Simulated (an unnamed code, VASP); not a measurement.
# The cost of calculations on Li33F31

The system is a supercell of composition Li33F31. A run at the HSE06 level (64 atoms, 1×1×1 shifted k mesh) finished in 92 s in the unnamed code, on 7 threads of an Arm Neoverse V2.

Cell: 64 atoms, edges of 8.015 Å, angles of 90°, 8.05 Å³ per atom. Single point with forces, populations and analysis of states, run with the unnamed code. Settings: plane waves to 420 eV with PAW; a 1×1×1 shifted k mesh; no spin polarisation; symmetry off. HSE06 took 92 s on 7 threads of an Arm Neoverse V2. Result: gap 4.20 eV, largest force 0.034 eV/Å.

The cell is the same as above. Single point with forces and stress, run with VASP 6.6.1. Settings: plane waves to 520 eV with PAW (F, Li_sv); a 1×1×1 shifted k mesh; no spin polarisation; symmetry off; PBEsol. Result: gap 3.01 eV, largest force 0.039 eV/Å.

The HSE06 run was launched with `dft run in.yaml --threads 7 --pin off --max-ram 13300MiB --runs-dir r --events-out ev --progress --plain`.

Times are wall-clock times, each measured once on a shared host, where other jobs can slow it. The times of the unnamed code are those of a development build of December 2026. Gaps lie between the cell's highest filled and lowest empty level on the k mesh. The 1×1×1 mesh is coarse, and a denser one would cost more. Results belong to these settings; their convergence is not shown here.
